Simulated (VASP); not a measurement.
Timings for MnH2Se2: PBE and HSE06

The system is a crystal of composition MnH2Se2. A run at the HSE06 level (5 atoms, 3×3×2 k mesh) took 19 min in VASP, with 1 MPI rank on an Intel Xeon Platinum 8559C (Emerald Rapids).

Cell: 5 atoms, space group P-3m1, edges of 4.055, 4.055 and 5.590 Å, angles of 90°, 90° and 60°, 15.92 Å³ per atom. Single points with forces and stress, computed with VASP 6.6.1. Settings: plane waves to 520 eV with PAW (H, Mn_pv, Se); no spin polarisation.

Method  k mesh  Gap (eV)  Pressure (GPa)  Largest force (eV/Å)  Wall time  Hardware                                                Notes
PBE     5×5×3   none      8.2             11.026                65 s       1 MPI rank, AMD EPYC 7R13 (Zen 3)
HSE06   3×3×2   none      8.2             10.328                19 min     1 MPI rank, Intel Xeon Platinum 8559C (Emerald Rapids)  PRECFOCK = Fast

No cost ratio is given, since the runs differ in hardware and settings. The forces show that the atoms are well away from equilibrium. The time of HSE06 includes a first step with PBE, which took 22 s.

Each step of the HSE06 run was launched with:
    mpirun -np 1 vasp_std > vasp.out

Times are wall-clock times, each measured once on a host shared with other jobs, which makes it rough. The 3×3×2 mesh is coarse, and a denser one would cost more. The results hold for the settings shown, and need not be converged.
